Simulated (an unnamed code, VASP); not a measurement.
# RbCaBr3: PBEsol and r²SCAN

The system is a crystal of composition RbCaBr3. A relaxation of cell and atoms at the r²SCAN+rVV10 level (5 atoms, 6×6×6 k mesh) finished in 1.8 min in the unnamed code, on 2 threads of an Intel Xeon 6975P-C (Granite Rapids).

Starting cell: 5 atoms, space group R3m, edges of 9.910 Å, angles of 26.8°, 34.88 Å³ per atom. Relaxation of cell and atoms, run with the unnamed code. Settings: plane waves to 500 eV with PAW; a 6×6×6 k mesh; no spin polarisation. r²SCAN+rVV10 took 1.8 min on 2 threads of an Intel Xeon 6975P-C (Granite Rapids). Result: relaxed volume 34.89 Å³/atom, gap 3.30 eV.

The cell is the same as at the start above. Single point with forces and stress, run with VASP 6.6.1. Settings: plane waves to 500 eV with PAW (Br, Ca_sv, Rb_sv); a 6×6×6 k mesh; no spin polarisation; PBEsol with 1 MPI rank on an Intel Xeon. Result: gap 2.82 eV, pressure 0.1 GPa, largest force 0.015 eV/Å.

The r²SCAN+rVV10 run was launched with `dft run input.yaml --threads 2 --pin off --max-ram 2211MiB --backend cpu --events-out ev --progress --plain --runs-dir out`.

Times are wall-clock times, each measured once on a shared host, where other jobs can slow it. The times of the unnamed code are those of a development build of December 2026. Gaps are read on the k mesh, which can miss the band edges. Results belong to these settings; their convergence is not shown here.
